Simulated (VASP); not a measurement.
# AcSb: results and run times by method

The system is a crystal of composition AcSb. A run at the HSE06 level (2 atoms, 6×6×6 k mesh) finished in 48 min in VASP, with 1 MPI rank on an Intel Xeon.

Cell: 2 atoms, space group P-6m2, edges of 4.639, 4.639 and 4.260 Å, angles of 90°, 90° and 120°, 39.69 Å³ per atom. Single points with forces and stress, computed with VASP 6.6.1. Settings: no spin polarisation.

| Method | Basis | k mesh | Gap (eV) | Pressure (GPa) | Wall time | Hardware | Notes |
| --- | --- | --- | --- | --- | --- | --- | --- |
| PBE | PAW (Ac, Sb), 500 eV | 8×8×8 | 0.06 | 0.0 | 45 s | 1 MPI rank, Intel Xeon Platinum 8481C (Sapphire Rapids) |  |
| r²SCAN | PAW (Ac, Sb), 800 eV | 8×8×8 | 0.09 | 0.2 | 7.8 min | 1 MPI rank, Intel Xeon | also fields on a grid |
| HSE06 | PAW (Ac, Sb), 400 eV | 6×6×6 | 0.11 | −0.7 | 48 min | 1 MPI rank, Intel Xeon |  |

No ratio to PBE is drawn for r²SCAN or HSE06, since the runs differ in hardware and settings. The times of r²SCAN and HSE06 include a first step with PBE, which took 1.9 min and 16 s.

Each step of the HSE06 run was launched with `mpirun -np 1 vasp_std > vasp.out`.

Times are wall-clock times, each measured once on a shared host, where other jobs can slow it. Gaps are read on the k mesh, which can miss the band edges. The results hold for the settings shown, and need not be converged.
